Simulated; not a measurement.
# What HF and r²SCAN cost for C3H5AlZn

C3H5AlZn (SMILES C1=[CH][AlH][Zn][CH2]1) has 10 atoms, and is taken here as neutral and with spin multiplicity 1. A run at the r²SCAN-D4/def2-SVP level (116 basis functions) took 5.4 s, on 2 threads of an Intel Xeon at 2.5 GHz (Skylake/Cascade Lake). Every run below took under ten seconds.

Neighbour distances include: Zn–Al 2.47 Å, Zn–C 2.28 Å, Al–C 1.91 Å, C–C 1.40 Å. Single points, run with an electronic-structure code. Each one ran with 2 threads of an Intel Xeon at 2.5 GHz (Skylake/Cascade Lake).
- r²SCAN-D4 (def2-SVP, 116 functions; no search from other starts): 5.4 s; energy −2138.53321 hartree, HOMO–LUMO gap 2.11 eV
- HF (STO-3G, 47 functions): 6.9 s; energy −2111.32768 hartree

No cost ratio is given, since the runs differ in settings.

The r²SCAN-D4/def2-SVP run was launched with `dft run input.yaml --threads 2 --pin off --max-ram 4350MiB --events-out events.jsonl --progress --plain --runs-dir runs`.

Times are wall-clock times, each measured once on a host shared with other jobs, which makes it rough. The program was a development build of December 2026, and later builds may differ in speed. Unless noted, its times include a search for a lower state from other starts. The results hold for the settings shown, and need not be converged.
